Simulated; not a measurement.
# C5H7F3 at 2 levels of theory: results, times and hardware

C5H7F3 (SMILES FC=CCCC(F)F) has 15 atoms, and is taken here as neutral and with spin multiplicity 1. A run at the r²SCAN-D4/def2-SVP level (147 basis functions) took 2.1 s, on 4 threads of an Arm Neoverse V1. Every run below took under ten seconds.

Neighbour distances: C–F 1.34 to 1.36 Å, C–C 1.32 to 1.53 Å, C–H 1.08 to 1.10 Å. Single points, computed with an electronic-structure code. Each run used 4 threads of an Arm Neoverse V1.
- r²SCAN-D4 (def2-SVP, 147 functions; no search from other starts): 2.1 s; energy −493.62931 hartree
- HF (STO-3G, 47 functions): 0.20 s; energy −485.18357 hartree

No cost ratio is given, since the runs differ in settings.

The r²SCAN-D4/def2-SVP run was launched with `dft run input.yaml --threads 4 --pin off --max-ram 7830MiB --events-out events.jsonl --progress --plain --runs-dir runs`.

Each time is the wall time of a single run on a host shared with other jobs, which makes it rough. The program was a development build of December 2026, and later builds may differ in speed. Unless noted, its times include a search for a lower state from other starts. The results hold for the settings shown, and need not be converged.
